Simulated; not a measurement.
# Timings for CuZn15Sn16P32: PBEsol and HSE06

The system is a supercell of composition CuZn15Sn16P32 with a charge of −1 per cell. A run at the HSE06 level (64 atoms, 1×1×1 shifted k mesh) took 28 s, on one NVIDIA GB200 GPU and 8 threads of an Arm Neoverse V2. Every run below took under a minute.

Cell: 64 atoms, edges of 11.244, 11.244 and 11.281 Å, angles of 90°, 22.28 Å³ per atom. Single point with forces, populations and analysis of states, run with an electronic-structure code. Settings: plane waves to 420 eV with PAW; a 1×1×1 shifted k mesh; no spin polarisation; symmetry off. HSE06 took 28 s on one NVIDIA GB200 GPU and 8 threads of an Arm Neoverse V2. Result: gap 2.14 eV, largest force 0.507 eV/Å.

The forces show that the atoms are well away from equilibrium.

Starting cell: 64 atoms, edges of 11.244, 11.244 and 11.281 Å, angles of 90°, 22.28 Å³ per atom. Its atoms' positions may differ from those above. Relaxation of the atoms, run with an electronic-structure code. Further output: populations. Settings: plane waves to 420 eV with PAW; a 1×1×1 shifted k mesh; no spin polarisation; symmetry off. PBEsol took 6.0 s on one NVIDIA GB200 GPU and 8 threads of an Arm Neoverse V2. Result: gap 1.23 eV.

The HSE06 run was launched with `dft run in.yaml --threads 8 --pin off --max-ram 118750MiB --runs-dir r --events-out ev --progress --plain --backend cuda --devices 0, --max-vram 170GiB`.

Times are wall-clock times, each measured once on a host shared with other jobs, which makes it rough. Other jobs may have used the GPU too. The times of the program are those of a development build of December 2026. Gaps lie between the cell's highest filled and lowest empty level on the k mesh. Results belong to these settings; their convergence is not shown here.
